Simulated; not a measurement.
# C5H11 at 3 levels of theory: results, times and hardware

C5H11 has 16 atoms, and is taken here with a charge of +1 and with spin multiplicity 1. A run at the CCSD(T)/def2-SVP level (125 basis functions) finished in 21 s, on 2 threads of an Arm Neoverse V1. Every run below took under a minute.

Neighbour distances: C–C 1.41 to 1.86 Å, C–H 1.09 to 1.11 Å. Single points, run with an electronic-structure code. Hardware for each run: 2 threads of an Arm Neoverse V1.

| Method | Basis | Energy (hartree) | Correlation energy (hartree) | Wall time | Notes |
| --- | --- | --- | --- | --- | --- |
| MP2 | def2-TZVPP (309 functions) | −196.38157 | −0.85308 | 9.6 s | 5 frozen orbitals |
| CCSD(T) | def2-SVP (125 functions) | −196.10754 | −0.79470 | 21 s | 5 frozen orbitals |

No cost ratio is given, since the runs differ in settings.

Another geometry was used too. Neighbour distances: C–C 1.42 to 1.71 Å, C–H 1.09 to 1.10 Å. Single point, computed with an electronic-structure code. Settings: def2-SVP (125 functions); no search from other starts. r²SCAN-D4 took 2.4 s on 2 threads of an Arm Neoverse V1. Result: energy −196.56885 hartree.

The CCSD(T)/def2-SVP run was launched with `dft run input.yaml --threads 2 --pin off --max-ram 4350MiB --events-out events.jsonl --progress --plain --runs-dir runs`.

Times are wall-clock times, each measured once on a host shared with other jobs, which makes it rough. The program was a development build of December 2026, and later builds may differ in speed. Unless noted, its times include a search for a lower state from other starts. The results hold for the settings shown, and need not be converged.
